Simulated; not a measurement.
# C2H5BS: results and run times by method

C2H5BS has 9 atoms, and is taken here as neutral and with spin multiplicity 1. A run at the CCSD(T)/def2-TZVPP level (205 basis functions) finished in 53 s, on 2 threads of an Arm Neoverse V2.

Neighbour distances: C–S 1.82 Å, B–S 1.72 Å, B–C 1.39 Å, C–H 1.09 Å. Single points, run with an electronic-structure code. Settings: def2-TZVPP (205 functions). Each one ran with 2 threads of an Arm Neoverse V2.
- PBE-D4: 1.8 s; energy −501.96830 hartree
- r²SCAN-D4: 3.6 s; energy −502.19270 hartree
- B3LYP-D4: 2.1 s; energy −502.32476 hartree
- PBE0-D4: 2.2 s; energy −502.01551 hartree, HOMO–LUMO gap 5.81 eV
- ωB97M-V: 7.0 s; energy −502.20487 hartree
- CCSD(T) (8 frozen orbitals): 53 s; energy −501.56335 hartree, correlation energy −0.68150 hartree

On like hardware and at like settings, r²SCAN-D4 took about 2.0 times as long as PBE-D4, ωB97M-V about 3.9 times and CCSD(T) about 29 times.

The CCSD(T) run was launched with `dft run in.yaml --threads 2 --pin off --events-out ev --progress --plain --max-ram 4352MiB`.

Times are wall-clock times, each measured once on a shared host, where other jobs can slow it. The times of the program are those of a development build of December 2026. Unless noted, its times include a search for a lower state from other starts. The results hold for the settings shown, and need not be converged.
